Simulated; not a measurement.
How long does CCSD(T) take for C2H4F2Si?

C2H4F2Si (SMILES FC1(F)C[SiH2]1) has 9 atoms, and is taken here as neutral and with spin multiplicity 1. A run at the CCSD(T)/def2-TZVPP level (222 basis functions) finished in 3.2 min, on 2 threads of an Arm Neoverse V2.

Neighbour distances include: Si–C 1.87 to 1.88 Å, C–F 1.35 Å, C–C 1.51 Å, Si–H 1.48 Å. Single points, run with an electronic-structure code. Each run used 2 threads of an Arm Neoverse V2.

Method     Basis                       Energy (hartree)  Correlation energy (hartree)  HOMO–LUMO gap (eV)  Dipole (D)  Wall time  Notes
LDA        def2-TZVPP (222 functions)  −564.71939        –                             4.88                –           1.8 s
revPBE-D4  def2-TZVPP (222 functions)  −567.73734        –                             4.92                –           3.2 s
B97M-V     def2-TZVPP (222 functions)  −567.72297        –                             5.38                –           14 s
r²SCAN-D4  def2-TZVPP (222 functions)  −567.71468        –                             5.43                2.32        8.0 s      also forces
BHLYP-D4   def2-TZVPP (222 functions)  −567.74841        –                             9.02                –           4.2 s
HSE06-D4   def2-TZVPP (222 functions)  −567.44743        –                             6.24                –           4.4 s
PBE0-D4    def2-TZVPP (222 functions)  −567.46681        –                             7.01                –           4.2 s
B2PLYP     def2-TZVPP (222 functions)  −567.56630        –                             –                   –           8.0 s      9 frozen orbitals
MP2        def2-QZVPP (418 functions)  −566.97979        −1.02300                      –                   –           30 s       9 frozen orbitals
RPA@PBE    def2-TZVPP (222 functions)  −567.37267        −1.50257                      –                   –           8.0 s      9 frozen orbitals
CCSD(T)    def2-TZVPP (222 functions)  −566.94582        −1.01016                      –                   –           3.2 min    9 frozen orbitals

At the same numerical settings on the same kind of machine, B2PLYP/def2-TZVPP took about 4.6 times as long as LDA/def2-TZVPP, RPA@PBE/def2-TZVPP about 4.6 times and CCSD(T)/def2-TZVPP about 110 times. No ratio to LDA/def2-TZVPP is drawn for r²SCAN-D4/def2-TZVPP or MP2/def2-QZVPP, since the runs differ in settings.

The CCSD(T)/def2-TZVPP run was launched with:
    dft run in.yaml --threads 2 --pin off --events-out ev --progress --plain --max-ram 4352MiB

Times are wall-clock times, each measured once on a host shared with other jobs, which makes it rough. The program was a development build of December 2026, and later builds may differ in speed. Unless noted, its times include a search for a lower state from other starts. Results belong to these settings; their convergence is not shown here.
